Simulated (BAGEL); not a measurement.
# BHSeCl2 at 3 levels of theory: results, times and hardware

BHSeCl2 (SMILES ClB(Cl)[SeH]) has 5 atoms, and is taken here as neutral and with spin multiplicity 1. A run at the B3LYP/cc-pVDZ level (82 basis functions) needed 8.1 s in BAGEL, on 1 thread of an Arm Neoverse V1. Every run below took under ten seconds.

Neighbour distances: B–Se 1.93 Å, B–Cl 1.74 to 1.75 Å, Se–H 1.47 Å. Single points, run with BAGEL 1.2.2. Settings: cc-pVDZ (82 functions); density fitting with qzvpp-jkfit. Each run used 1 thread of an Arm Neoverse V1.

| Method | Energy (hartree) | HOMO–LUMO gap (eV) | Dipole (D) | Wall time |
| --- | --- | --- | --- | --- |
| HF | −3344.19755 | 12.73 | 1.11 | 2.6 s |
| B3LYP | −3347.55676 | 6.09 | 1.09 | 8.1 s |
| PBE0 | −3346.87668 | 6.50 | 1.14 | 8.1 s |

No ratio to HF is drawn for B3LYP or PBE0, because of a very short run.

The B3LYP run was launched with `BAGEL_NUM_THREADS=1 BAGEL dft.json > dft.out`.

Times are wall-clock times, each measured once on a host shared with other jobs, which makes it rough. The results hold for the settings shown, and need not be converged.
